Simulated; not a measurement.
# What BLYP and CCSD(T) cost for C2H6O2S

C2H6O2S (SMILES OCOCS) has 11 atoms, and is taken here as neutral and with spin multiplicity 1. A run at the CCSD(T)/def2-TZVPP level (250 basis functions) needed 40 s, on 4 threads of an AMD EPYC 9R45 (Zen 5). Every run below took under a minute.

Neighbour distances include: C–S 1.82 Å, C–O 1.39 to 1.41 Å, S–H 1.34 Å, O–H 0.96 Å. Single points, run with an electronic-structure code. Hardware for each run: 4 threads of an AMD EPYC 9R45 (Zen 5).

| Method | Basis | Energy (hartree) | Correlation energy (hartree) | HOMO–LUMO gap (eV) | Dipole (D) | Wall time | Notes |
| --- | --- | --- | --- | --- | --- | --- | --- |
| BLYP-D4 | def2-TZVPP (250 functions) | −628.50133 | – | 5.25 | – | 0.75 s |  |
| revPBE-D4 | def2-TZVPP (250 functions) | −628.43450 | – | 5.38 | – | 0.75 s |  |
| B97M-V | def2-TZVPP (250 functions) | −628.40457 | – | 5.92 | – | 2.5 s |  |
| r²SCAN-D4 | def2-TZVPP (250 functions) | −628.40651 | – | 6.01 | 0.95 | 1.4 s | also forces |
| CAM-B3LYP-D4 | def2-TZVPP (250 functions) | −628.47990 | – | 9.87 | – | 1.2 s |  |
| HSE06-D4 | def2-TZVPP (250 functions) | −628.14745 | – | 6.78 | – | 1.1 s |  |
| PBE0-D4 | def2-TZVPP (250 functions) | −628.16668 | – | 7.56 | – | 1.0 s |  |
| B2PLYP | def2-TZVPP (250 functions) | −628.25482 | – | – | – | 1.9 s | 9 frozen orbitals |
| MP2 | def2-QZVPP (478 functions) | −627.67207 | −1.07739 | – | – | 7.5 s | 9 frozen orbitals |
| RPA@PBE | def2-TZVPP (250 functions) | −628.11554 | −1.60481 | – | – | 1.8 s | 9 frozen orbitals |
| CCSD(T) | def2-TZVPP (250 functions) | −627.65437 | −1.08171 | – | – | 40 s | 9 frozen orbitals |

On like hardware and at like settings, B2PLYP/def2-TZVPP took about 0.75 times as long as B97M-V/def2-TZVPP, RPA@PBE/def2-TZVPP about 0.69 times and CCSD(T)/def2-TZVPP about 16 times. A ratio under one can come from fewer iterations or a quieter host. No ratio to B97M-V/def2-TZVPP is drawn for MP2/def2-QZVPP, since the runs differ in settings.

The CCSD(T)/def2-TZVPP run was launched with `dft run in.yaml --threads 4 --pin off --events-out ev --progress --plain --max-ram 10444MiB`.

Times are wall-clock times, each measured once on a shared host, where other jobs can slow it. The times of the program are those of a development build of December 2026. Unless noted, its times include a search for a lower state from other starts. Results belong to these settings; their convergence is not shown here.
